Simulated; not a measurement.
# The cost of calculations on MgAl32N32

The system is a supercell of composition MgAl32N32 with a charge of +2 per cell. A run at the HSE06 level (65 atoms, 1×1×1 shifted k mesh) needed 7.9 s, on one NVIDIA GB200 GPU and 8 threads of an Arm Neoverse V2. Every run below took under a minute.

Cell: 65 atoms, edges of 8.755 Å, angles of 90°, 10.33 Å³ per atom. Single point with forces, populations and analysis of states, run with an electronic-structure code. Settings: plane waves to 420 eV with PAW; a 1×1×1 shifted k mesh; no spin polarisation; symmetry off. HSE06 took 7.9 s on one NVIDIA GB200 GPU and 8 threads of an Arm Neoverse V2. Result: gap 5.39 eV, largest force 0.227 eV/Å.

Starting cell: 65 atoms, edges of 8.755 Å, angles of 90°, 10.33 Å³ per atom. Its atoms' positions may differ from those above. Relaxation of the atoms, run with an electronic-structure code. Further output: populations. Settings: plane waves to 420 eV with PAW; a 1×1×1 shifted k mesh; no spin polarisation; symmetry off. PBEsol took 26 s on 7 threads of an Arm Neoverse V2. Result: gap 4.00 eV.

The HSE06 run was launched with `dft run in.yaml --threads 8 --pin off --max-ram 118750MiB --runs-dir r --events-out ev --progress --plain --backend cuda --devices 0, --max-vram 170GiB`.

Each time is the wall time of a single run on a host shared with other jobs, which makes it rough. Other jobs may have used the GPU too. The program was a development build of December 2026, and later builds may differ in speed. Gaps lie between the cell's highest filled and lowest empty level on the k mesh. The 1×1×1 mesh is coarse, and a denser one would cost more. The results hold for the settings shown, and need not be converged.
